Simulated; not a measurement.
What HF and r²SCAN cost for LiSiNH

LiSiNH (SMILES [LiH-][N+]#[Si]) has 4 atoms, and is taken here as neutral and with spin multiplicity 2. A run at the r²SCAN-D4/def2-SVP level (46 basis functions) finished in 3.6 s, on 1 thread of an Intel Xeon at 2.5 GHz (Skylake/Cascade Lake). Every run below took under ten seconds.

Neighbour distances: Si–N 1.58 Å, Li–N 1.86 Å, Li–H 1.48 Å. Single points, computed with an electronic-structure code. Settings: unrestricted. Hardware for each run: 1 thread of an Intel Xeon at 2.5 GHz (Skylake/Cascade Lake).

Method     Basis                    Energy (hartree)  Wall time  Notes
r²SCAN-D4  def2-SVP (46 functions)  −352.05825        3.6 s      no search from other starts
HF         STO-3G (20 functions)    −347.16574        1.2 s

No ratio is drawn from the two times, since the runs differ in settings. ⟨S²⟩ of the unrestricted determinant reaches 1.12, against 0.75 for a pure spin state.

The r²SCAN-D4/def2-SVP run was launched with:
    dft run input.yaml --threads 1 --pin off --max-ram 2610MiB --events-out events.jsonl --progress --plain --runs-dir runs

Times are wall-clock times, each measured once on a shared host, where other jobs can slow it. The program was a development build of December 2026, and later builds may differ in speed. Unless noted, its times include a search for a lower state from other starts. Results belong to these settings; their convergence is not shown here.
